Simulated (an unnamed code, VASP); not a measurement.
# The cost of calculations on K2NaRuF6

The system is a crystal of composition K2NaRuF6. A run at the HSE06 level (10 atoms, 2×2×2 k mesh) took 7.5 min in VASP, with 1 MPI rank on an Intel Xeon 6975P-C (Granite Rapids).

Cell: 10 atoms, space group Fm-3m, edges of 5.960 Å, angles of 60°, 14.97 Å³ per atom. Single point with forces, stress and fields on a grid, computed with VASP 6.6.1. Settings: plane waves to 660 eV with PAW (F, K_sv, Na_pv, Ru_pv); a 7×7×7 k mesh; no spin polarisation. r²SCAN took 12 min with 1 MPI rank on an Intel Xeon. Result: no gap, pressure −1.7 GPa, largest force 0.064 eV/Å.

The time of r²SCAN includes a first step with PBE, which took 3.1 min.

Another cell: 10 atoms, space group Fm-3m, edges of 6.035 Å, angles of 60°, 15.54 Å³ per atom. Single point with forces, stress, Bader charges, populations and fields on a grid, run with the unnamed code. Settings: plane waves to 420 eV with PAW; a 6×6×6 k mesh; spin-polarised; PBE. Result: no gap, pressure −0.5 GPa, largest force 0.169 eV/Å, net moment 1.00 μB.

Another cell: 10 atoms, space group Fm-3m, edges of 5.699 Å, angles of 60°, 13.09 Å³ per atom. Single point with forces and stress, run with VASP 6.6.1. Settings: plane waves to 520 eV with PAW (F, K_sv, Na_pv, Ru_pv); a 2×2×2 k mesh; no spin polarisation. HSE06 (PRECFOCK = Fast) took 7.5 min with 1 MPI rank on an Intel Xeon 6975P-C (Granite Rapids). Result: no gap, pressure 29.8 GPa, largest force 6.471 eV/Å.

The forces show that the atoms are well away from equilibrium. The time of HSE06 includes a first step with PBE, which took 17 s.

Each step of the HSE06 run was launched with `mpirun -np 1 vasp_std > vasp.out`.

Each time is the wall time of a single run on a host shared with other jobs, which makes it rough. The 2×2×2 mesh is coarse, and a denser one would cost more. Results belong to these settings; their convergence is not shown here.
